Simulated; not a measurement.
# Ru5Co: results and run times by method

The system is a crystal of composition Ru5Co. A run at the r²SCAN level (6 atoms, 18×18×4 k mesh) needed 5.5 min, on 4 threads of an Arm Neoverse V2. Every run below took under ten minutes.

Cell: 6 atoms, space group P-6m2, edges of 2.703, 2.703 and 12.661 Å, angles of 90°, 90° and 120°, 13.35 Å³ per atom. Single points with forces, stress, bands on a path, DOS, Bader charges and populations, computed with an electronic-structure code. Settings: an 18×18×4 k mesh; spin-polarised. Each one ran with 4 threads of an Arm Neoverse V2.
- PBE (plane waves to 420 eV with PAW; started from an earlier run; also fields on a grid): 82 s; no gap, pressure 0.0 GPa, largest force 0.005 eV/Å, net moment 1.21 μB
- r²SCAN (plane waves to 500 eV with PAW): 5.5 min; no gap, pressure −5.4 GPa, largest force 0.254 eV/Å, net moment 1.64 μB

No ratio is drawn from the two times, since the runs differ in settings.

The r²SCAN run was launched with `dft run input.yaml --threads 4 --pin off --max-ram 8192MiB --backend cpu --events-out ev --progress --plain --runs-dir out`.

Each time is the wall time of a single run on a shared host, where other jobs can slow it. The program was a development build of December 2026, and later builds may differ in speed. With spin, its times can include a search for a lower state. Some runs may not have reached the lowest state. Results belong to these settings; their convergence is not shown here.
